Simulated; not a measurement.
# KNbCl6 at 2 levels of theory: results, times and hardware

The system is a crystal of composition KNbCl6. A relaxation of cell and atoms at the r²SCAN+rVV10 level (8 atoms, 4×4×4 k mesh) needed 25 s, on 4 threads of an Intel Xeon 6975P-C (Granite Rapids). Every run below took under a minute.

Starting cell: 8 atoms, space group R-3m, edges of 6.199 Å, angles of 101°, 27.89 Å³ per atom. Relaxation of cell and atoms, computed with an electronic-structure code. Settings: plane waves to 500 eV with PAW; a 4×4×4 k mesh; no spin polarisation. r²SCAN+rVV10 took 25 s on 4 threads of an Intel Xeon 6975P-C (Granite Rapids). Result: relaxed volume 27.02 Å³/atom, gap 2.07 eV.

Starting cell: 8 atoms, space group R-3m, edges of 6.343 Å, angles of 98.3°, 30.79 Å³ per atom. Relaxation of cell and atoms, run with an electronic-structure code. Further output: fields on a grid. Settings: plane waves to 420 eV with PAW; a 4×4×4 k mesh; no spin polarisation. PBEsol took 8.0 s on 4 threads of an Intel Xeon 6975P-C (Granite Rapids). Result: relaxed volume 27.89 Å³/atom, gap 1.90 eV.

The r²SCAN+rVV10 run was launched with `dft run input.yaml --threads 4 --pin off --max-ram 4608MiB --backend cpu --events-out ev --progress --plain --runs-dir out`.

Each time is the wall time of a single run on a host shared with other jobs, which makes it rough. The times of the program are those of a development build of December 2026. Gaps are read on the k mesh, which can miss the band edges. Results belong to these settings; their convergence is not shown here.
